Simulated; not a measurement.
# What HF and r²SCAN cost for C4H6F2S

C4H6F2S (SMILES CC(F)=CSCF) has 13 atoms, and is taken here as neutral and with spin multiplicity 1. A run at the r²SCAN-D4/def2-SVP level (132 basis functions) needed 1.9 s, on 4 threads of an Arm Neoverse V1. Every run below took under ten seconds.

Neighbour distances: C–S 1.76 to 1.82 Å, C–F 1.35 to 1.36 Å, C–C 1.33 to 1.49 Å, C–H 1.08 to 1.09 Å. Single points, computed with an electronic-structure code. Each run used 4 threads of an Arm Neoverse V1.

| Method | Basis | Energy (hartree) | Wall time | Notes |
| --- | --- | --- | --- | --- |
| r²SCAN-D4 | def2-SVP (132 functions) | −753.27901 | 1.9 s | no search from other starts |
| HF | STO-3G (45 functions) | −742.33273 | 0.16 s |  |

No cost ratio is given, since the runs differ in settings.

The r²SCAN-D4/def2-SVP run was launched with `dft run input.yaml --threads 4 --pin off --max-ram 7830MiB --events-out events.jsonl --progress --plain --runs-dir runs`.

Each time is the wall time of a single run on a shared host, where other jobs can slow it. The times of the program are those of a development build of December 2026. Unless noted, its times include a search for a lower state from other starts. Results belong to these settings; their convergence is not shown here.
